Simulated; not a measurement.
# InNH4S at 2 levels of theory: results, times and hardware

InNH4S (SMILES [NH2][InH][SH]) has 7 atoms, and is taken here as neutral and with spin multiplicity 3, which need not be its ground state. A run at the PBE0/def2-TZVPD level (175 basis functions) took 53 s, on 1 thread of an Intel Xeon at 2.5 GHz (Skylake/Cascade Lake). Every run below took under a minute.

Neighbour distances include: In–S 2.46 Å, In–N 2.07 Å, In–H 1.73 Å, S–H 1.37 Å. Single point, computed with an electronic-structure code. Settings: def2-TZVPD (175 functions); unrestricted; core potential. PBE0 took 53 s on 1 thread of an Intel Xeon at 2.5 GHz (Skylake/Cascade Lake). Result: energy −645.19561 hartree.

Another geometry was used too. Neighbour distances include: In–S 2.40 Å, In–N 2.05 Å, In–H 1.73 Å, S–H 1.33 Å. Single point, run with an electronic-structure code. Settings: def2-SVP (78 functions); unrestricted; no search from other starts; core potential. r²SCAN-D4 took 9.9 s on 1 thread of an Intel Xeon at 2.5 GHz (Skylake/Cascade Lake). Result: energy −645.19680 hartree.

The PBE0/def2-TZVPD run was launched with `dft run input.yaml --threads 1 --pin off --max-ram 2610MiB --events-out events.jsonl --progress --plain --runs-dir runs`.

Times are wall-clock times, each measured once on a host shared with other jobs, which makes it rough. The program was a development build of December 2026, and later builds may differ in speed. Unless noted, its times include a search for a lower state from other starts. Results belong to these settings; their convergence is not shown here.
